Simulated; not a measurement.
# What r²SCAN and CCSD(T) cost for C2H6BeFSi

C2H6BeFSi (SMILES CC[SiH][Be][F]) has 11 atoms, and is taken here as neutral and with spin multiplicity 2. A run at the CCSD(T)/def2-SVP level (99 basis functions) needed 29 s, on 2 threads of an Arm Neoverse V1. Every run below took under a minute.

Neighbour distances include: Si–C 1.90 Å, Be–Si 2.12 Å, Be–F 1.40 Å, C–C 1.52 Å. Single points, run with an electronic-structure code. Settings: unrestricted. Each run used 2 threads of an Arm Neoverse V1.
- PBE0 (def2-TZVPD, 233 functions; also forces): 14 s; energy −483.68860 hartree, dipole 2.14 D
- MP2 (def2-TZVPP, 238 functions; 8 frozen orbitals): 7.5 s; energy −483.14974 hartree, correlation energy −0.77443 hartree
- CCSD(T) (def2-SVP, 99 functions; 8 frozen orbitals): 29 s; energy −482.69360 hartree, correlation energy −0.65276 hartree

No ratio to PBE0/def2-TZVPD is drawn for MP2/def2-TZVPP or CCSD(T)/def2-SVP, since the runs differ in settings.

Another geometry was used too. Neighbour distances include: Si–C 1.92 Å, Be–Si 2.09 Å, Be–F 1.39 Å, C–C 1.53 Å. Single point, run with an electronic-structure code. Settings: def2-SVP (99 functions); unrestricted; no search from other starts. r²SCAN-D4 took 3.3 s on 2 threads of an Arm Neoverse V1. Result: energy −483.56714 hartree.

The CCSD(T)/def2-SVP run was launched with `dft run input.yaml --threads 2 --pin off --max-ram 4350MiB --events-out events.jsonl --progress --plain --runs-dir runs`.

Each time is the wall time of a single run on a host shared with other jobs, which makes it rough. The times of the program are those of a development build of December 2026. Unless noted, its times include a search for a lower state from other starts. The results hold for the settings shown, and need not be converged.
